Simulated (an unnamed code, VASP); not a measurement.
Au2CuAl: results and run times by method

The system is a crystal of composition Au2CuAl. A relaxation of cell and atoms at the r²SCAN level (4 atoms, 12×12×12 k mesh) took 2.0 min in the unnamed code, on 1 thread of an Arm Neoverse V1.

Starting cell: 4 atoms, space group Fm-3m, edges of 4.450 Å, angles of 60°, 15.58 Å³ per atom. Relaxation of cell and atoms, computed with the unnamed code. Settings: plane waves to 500 eV with PAW; a 12×12×12 k mesh; no spin polarisation. r²SCAN took 2.0 min on 1 thread of an Arm Neoverse V1. Result: relaxed volume 15.11 Å³/atom, no gap.

The cell is the same as at the start above. Single point, run with VASP 6.6.1. Settings: plane waves to 600 eV with PAW (Al, Au, Cu); a 6×6×6 k mesh; no spin polarisation; PBE. Result: no gap, pressure 0.0 GPa.

The r²SCAN run was launched with:
    dft run input.yaml --threads 1 --pin off --max-ram 2560MiB --backend cpu --events-out ev --progress --plain --runs-dir out

Each time is the wall time of a single run on a host shared with other jobs, which makes it rough. The unnamed code was a development build of December 2026, and later builds may differ in speed. The results hold for the settings shown, and need not be converged.
